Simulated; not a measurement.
# ZrHOI3: results and run times by method

ZrHOI3 (SMILES [OH][Zr]([I])([I])[I]) has 6 atoms, and is taken here as neutral and with spin multiplicity 3, which need not be its ground state. A run at the PBE0/def2-SVPD level (170 basis functions) finished in 4.5 min, on 2 threads of an Arm Neoverse V2. Every run below took under five minutes.

Neighbour distances: Zr–I 2.70 Å, Zr–O 1.87 Å, O–H 0.96 Å. Single point, computed with an electronic-structure code. Settings: def2-SVPD (170 functions); unrestricted; core potential. PBE0 took 4.5 min on 2 threads of an Arm Neoverse V2. Result: energy −1016.02404 hartree.

Another geometry was used too. Neighbour distances: Zr–I 2.84 to 2.85 Å, Zr–O 1.86 Å, O–H 0.96 Å. Single point, run with an electronic-structure code. Settings: def2-SVP (128 functions); unrestricted; no search from other starts; core potential. r²SCAN-D4 took 17 s on 2 threads of an Arm Neoverse V2. Result: energy −1016.42276 hartree.

The PBE0/def2-SVPD run was launched with `dft run input.yaml --threads 2 --pin off --max-ram 6090MiB --events-out events.jsonl --progress --plain --runs-dir runs`.

Times are wall-clock times, each measured once on a shared host, where other jobs can slow it. The times of the program are those of a development build of December 2026. Unless noted, its times include a search for a lower state from other starts. Results belong to these settings; their convergence is not shown here.
